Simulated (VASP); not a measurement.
# EuSmSe2 at 3 levels of theory: results, times and hardware

The system is a crystal of composition EuSmSe2. A run at the r²SCAN+U level (4 atoms, 5×5×5 k mesh) needed 88 min in VASP, with 1 MPI rank on an AMD EPYC (Zen 5).

Cell: 4 atoms, space group R-3m, edges of 7.381 Å, angles of 33.2°, 26.79 Å³ per atom. Single points with forces, stress and populations, computed with VASP 6.6.1. Settings: a 5×5×5 k mesh; spin-polarised.
- LDA+U (plane waves to 600 eV with PAW (Eu, Se, Sm); U = 8 eV on Eu, 8 eV on Sm; also fields on a grid): 74 min with 1 MPI rank on an Intel Xeon; gap 0.42 eV, pressure 2.8 GPa, largest force 0.433 eV/Å, net moment 1.00 μB
- PBE+U (plane waves to 520 eV with PAW (Eu, Se, Sm); U = 3 eV on Eu, 3 eV on Sm): 13 min with 1 MPI rank on an Intel Xeon Platinum 8488C (Sapphire Rapids); no gap, pressure 4.9 GPa, largest force 0.369 eV/Å, net moment 12.94 μB
- r²SCAN+U (plane waves to 800 eV with PAW (Eu, Se, Sm); U = 1 eV on Eu, 1 eV on Sm): 88 min with 1 MPI rank on an AMD EPYC (Zen 5); no gap, pressure 3.9 GPa, largest force 0.358 eV/Å, net moment 1.19 μB

No ratio to PBE+U is drawn for r²SCAN+U, since the runs differ in hardware and settings. The time of r²SCAN+U includes a first step with PBE, which took 42 min.

Each step of the r²SCAN+U run was launched with `mpirun -np 1 vasp_std > vasp.out`.

Each time is the wall time of a single run on a shared host, where other jobs can slow it. Gaps are read on the k mesh, which can miss the band edges. Some runs may not have reached the lowest state. Results belong to these settings; their convergence is not shown here.
